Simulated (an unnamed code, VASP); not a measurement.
# Cu2SiSe3 at 2 levels of theory: results, times and hardware

The system is a crystal of composition Cu2SiSe3. A relaxation of cell and atoms at the r²SCAN+rVV10 level (6 atoms, 8×8×8 k mesh) needed 3.6 min in the unnamed code, on 2 threads of an Arm Neoverse V2.

Starting cell: 6 atoms, space group Immm, edges of 6.308 Å, angles of 146.8°, 132.5° and 59.1°, 16.73 Å³ per atom. Relaxation of cell and atoms, computed with the unnamed code. Settings: plane waves to 500 eV with PAW; an 8×8×8 k mesh; no spin polarisation. r²SCAN+rVV10 took 3.6 min on 2 threads of an Arm Neoverse V2. Result: relaxed volume 17.06 Å³/atom, no gap.

The cell is the same as at the start above. Single point with forces, stress and fields on a grid, run with VASP 6.6.1. Settings: plane waves to 600 eV with PAW (Cu, Se, Si); a 6×6×6 k mesh; no spin polarisation; PBEsol, with 1 MPI rank on an AMD EPYC (Zen 5). Result: no gap, pressure 0.2 GPa, largest force 0.007 eV/Å.

The r²SCAN+rVV10 run was launched with `dft run input.yaml --threads 2 --pin off --max-ram 2211MiB --backend cpu --events-out ev --progress --plain --runs-dir out`.

Times are wall-clock times, each measured once on a host shared with other jobs, which makes it rough. The times of the unnamed code are those of a development build of December 2026. The results hold for the settings shown, and need not be converged.
